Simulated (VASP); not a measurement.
# How long does r²SCAN take for CoSbO4?

The system is a crystal of composition CoSbO4. A run at the r²SCAN level (6 atoms, 6×6×6 k mesh) finished in 35 min in VASP, with 1 MPI rank on an AMD EPYC (Zen 5).

Cell: 6 atoms, space group I-4m2, edges of 5.408 Å, angles of 137.6°, 137.6° and 61.5°, 11.85 Å³ per atom. Single points with forces, stress and populations, run with VASP 6.6.1. Settings: spin-polarised. Each run used 1 MPI rank on an AMD EPYC (Zen 5).

| Method | Basis | k mesh | Gap (eV) | Pressure (GPa) | Largest force (eV/Å) | Net moment (μB) | Wall time |
| --- | --- | --- | --- | --- | --- | --- | --- |
| PBEsol | PAW (Co, O, Sb), 600 eV | 8×8×8 | none | −3.5 | 0.292 | 1.22 | 11 min |
| r²SCAN | PAW (Co, O, Sb), 660 eV | 6×6×6 | none | −6.4 | 0.113 | 0.59 | 35 min |

No cost ratio is given, since the runs differ in settings. The time of r²SCAN includes a first step with PBE, which took 5.0 min.

Each step of the r²SCAN run was launched with `mpirun -np 1 vasp_std > vasp.out`.

Times are wall-clock times, each measured once on a shared host, where other jobs can slow it. Results belong to these settings; their convergence is not shown here.
